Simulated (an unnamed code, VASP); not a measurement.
# MgTiF6 at 2 levels of theory: results, times and hardware

The system is a crystal of composition MgTiF6. A relaxation of cell and atoms at the r²SCAN+rVV10 level (8 atoms, 6×6×6 k mesh) took 29 s in the unnamed code, on 4 threads of an Arm Neoverse V1.

Starting cell: 8 atoms, space group R-3m, edges of 4.497 Å, angles of 95.5°, 11.20 Å³ per atom. Relaxation of cell and atoms, run with the unnamed code. Settings: plane waves to 500 eV with PAW; a 6×6×6 k mesh; no spin polarisation. r²SCAN+rVV10 took 29 s on 4 threads of an Arm Neoverse V1. Result: relaxed volume 11.00 Å³/atom, gap 4.46 eV.

The cell is the same as at the start above. Single point with forces and stress, computed with VASP 6.6.1. Settings: plane waves to 600 eV with PAW (F, Mg, Ti_sv); a 4×4×4 k mesh; no spin polarisation; PBEsol, with 1 MPI rank on an Intel Xeon. Result: gap 3.91 eV, pressure 0.0 GPa, largest force 0.121 eV/Å.

The r²SCAN+rVV10 run was launched with `dft run input.yaml --threads 4 --pin off --max-ram 4608MiB --backend cpu --events-out ev --progress --plain --runs-dir out`.

Times are wall-clock times, each measured once on a shared host, where other jobs can slow it. The unnamed code was a development build of December 2026, and later builds may differ in speed. Gaps are read on the k mesh, which can miss the band edges. The results hold for the settings shown, and need not be converged.
